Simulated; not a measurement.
# What PBE and r²SCAN cost for Ti2ReCu

The system is a crystal of composition Ti2ReCu. A relaxation of cell and atoms at the r²SCAN level (4 atoms, 14×14×14 k mesh) needed 1.8 min, on 1 thread of an AMD EPYC 7R43 (Zen 3). Every run below took under five minutes.

Starting cell: 4 atoms, space group Fm-3m, edges of 4.361 Å, angles of 60°, 14.66 Å³ per atom. Relaxations of cell and atoms, computed with an electronic-structure code. Settings: a 14×14×14 k mesh; no spin polarisation.
- PBE (plane waves to 420 eV with PAW): 45 s on 1 thread of an Arm Neoverse V1; relaxed volume 14.87 Å³/atom, no gap
- r²SCAN (plane waves to 500 eV with PAW): 1.8 min on 1 thread of an AMD EPYC 7R43 (Zen 3); relaxed volume 14.62 Å³/atom, no gap

No ratio is drawn from the two times, since the runs differ in hardware and settings.

The r²SCAN run was launched with `dft run input.yaml --threads 1 --pin off --max-ram 2560MiB --backend cpu --events-out ev --progress --plain --runs-dir out`.

Times are wall-clock times, each measured once on a host shared with other jobs, which makes it rough. The times of the program are those of a development build of December 2026. Results belong to these settings; their convergence is not shown here.
